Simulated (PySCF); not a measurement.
# Si2F4 at 9 levels of theory: results, times and hardware

Si2F4 has 6 atoms, and is taken here as neutral and with spin multiplicity 1. A run at the CCSD(T)/def2-TZVPP level (208 basis functions) took 9.9 min in PySCF, on 2 threads of an Intel Xeon 6975P-C (Granite Rapids).

Neighbour distances: Si–Si 2.54 Å, Si–F 1.60 Å. Single points, computed with PySCF 2.14.0. Settings: def2-TZVPP (208 functions); density fitting. Each one ran with 2 threads of an Intel Xeon 6975P-C (Granite Rapids).

| Method | Energy (hartree) | Correlation energy (hartree) | HOMO–LUMO gap (eV) | Wall time | Notes |
| --- | --- | --- | --- | --- | --- |
| PBE-D4 | −978.10220 | – | 2.34 | 8.1 s |  |
| SVWN5 | −973.96472 | – | 2.31 | 5.7 s |  |
| r²SCAN-D4 | −978.54954 | – | 2.51 | 15 s |  |
| B3LYP-D4 | −978.80981 | – | 3.62 | 6.3 s |  |
| PBE0-D4 | −978.13926 | – | 3.91 | 6.3 s |  |
| ωB97M-V | −978.64067 | – | 7.73 | 38 s |  |
| PBE-QIDH | −977.91311 | – | – | 8.1 s | 14 frozen orbitals |
| MP2 | −977.22151 | −1.20710 | – | 2.0 s | 14 frozen orbitals |
| CCSD(T) | −977.27789 | −1.26347 | – | 9.9 min | 14 frozen orbitals |

With matching settings and hardware, ωB97M-V took about 4.7 times as long as PBE-D4, PBE-QIDH about as long and CCSD(T) about 73 times. No ratio to PBE-D4 is drawn for MP2, because of a very short run. MP2 gives 96 % of the correlation energy of CCSD(T).

The CCSD(T) run was launched with `python input.py`.

Times are wall-clock times, each measured once on a shared host, where other jobs can slow it. The results hold for the settings shown, and need not be converged.
